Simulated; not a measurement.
# How long does PBE0 take for C2HGaSi?

C2HGaSi (SMILES [Ga][C]1=[Si]=C1) has 5 atoms, and is taken here as neutral and with spin multiplicity 3, which need not be its ground state. A run at the PBE0/def2-TZVPD level (180 basis functions) took 52 s, on 1 thread of an Arm Neoverse V1. Every run below took under a minute.

Neighbour distances: Ga–C 2.02 Å, Si–C 1.83 to 1.95 Å, C–C 1.34 Å, C–H 1.10 Å. Single point, computed with an electronic-structure code. Settings: def2-TZVPD (180 functions); unrestricted. PBE0 took 52 s on 1 thread of an Arm Neoverse V1. Result: energy −2290.55461 hartree.

Another geometry was used too. Neighbour distances: Ga–C 2.07 Å, Si–C 1.85 to 1.92 Å, C–C 1.37 Å, C–H 1.09 Å. Single point, run with an electronic-structure code. Settings: def2-SVP (83 functions); unrestricted; no search from other starts. r²SCAN-D4 took 6.3 s on 1 thread of an Arm Neoverse V1. Result: energy −2290.51482 hartree.

The PBE0/def2-TZVPD run was launched with `dft run input.yaml --threads 1 --pin off --max-ram 2610MiB --events-out events.jsonl --progress --plain --runs-dir runs`.

Times are wall-clock times, each measured once on a shared host, where other jobs can slow it. The program was a development build of December 2026, and later builds may differ in speed. Unless noted, its times include a search for a lower state from other starts. Results belong to these settings; their convergence is not shown here.
